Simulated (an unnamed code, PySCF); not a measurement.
# C2H9NO2Si2 at 4 levels of theory: results, times and hardware

C2H9NO2Si2 (SMILES CC(=O)N[SiH2]O[SiH3]) has 16 atoms, and is taken here as neutral and with spin multiplicity 1. A run at the CCSD(T)/def2-SVP level (151 basis functions) took 30 s in the unnamed code, on 4 threads of an Arm Neoverse V1.

Neighbour distances include: Si–O 1.65 to 1.67 Å, Si–N 1.77 Å, C–O 1.22 Å, C–N 1.37 Å. Single points, run with the unnamed code. Each run used 4 threads of an Arm Neoverse V1.
- MP2 (def2-TZVPP, 365 functions; 15 frozen orbitals): 10 s; energy −864.55916 hartree, correlation energy −1.24731 hartree
- CCSD(T) (def2-SVP, 151 functions; 15 frozen orbitals): 30 s; energy −863.84891 hartree, correlation energy −1.09085 hartree

No ratio is drawn from the two times, since the runs differ in settings.

Another geometry was used too. Neighbour distances include: Si–O 1.62 Å, Si–N 1.75 Å, C–O 1.21 Å, C–N 1.35 Å. NMR calculation with field gradients, computed with PySCF 2.14.0 (with in-house routines). Settings: pcSseg-1 (178 functions); density fitting; PBE0. Result: mean C shielding 85.6 ppm, mean H shielding 27.67 ppm, HOMO–LUMO gap 7.79 eV.

Neighbour distances include: Si–O 1.62 Å, Si–N 1.75 Å, C–O 1.21 Å, C–N 1.35 Å. Single point, run with the unnamed code. Settings: def2-SVP (151 functions); no search from other starts. r²SCAN-D4 took 2.0 s on 4 threads of an Arm Neoverse V1. Result: energy −865.32595 hartree.

The CCSD(T)/def2-SVP run was launched with `dft run input.yaml --threads 4 --pin off --max-ram 7830MiB --events-out events.jsonl --progress --plain --runs-dir runs`.

Times are wall-clock times, each measured once on a shared host, where other jobs can slow it. The times of the unnamed code are those of a development build of December 2026. Unless noted, its times include a search for a lower state from other starts. The results hold for the settings shown, and need not be converged.
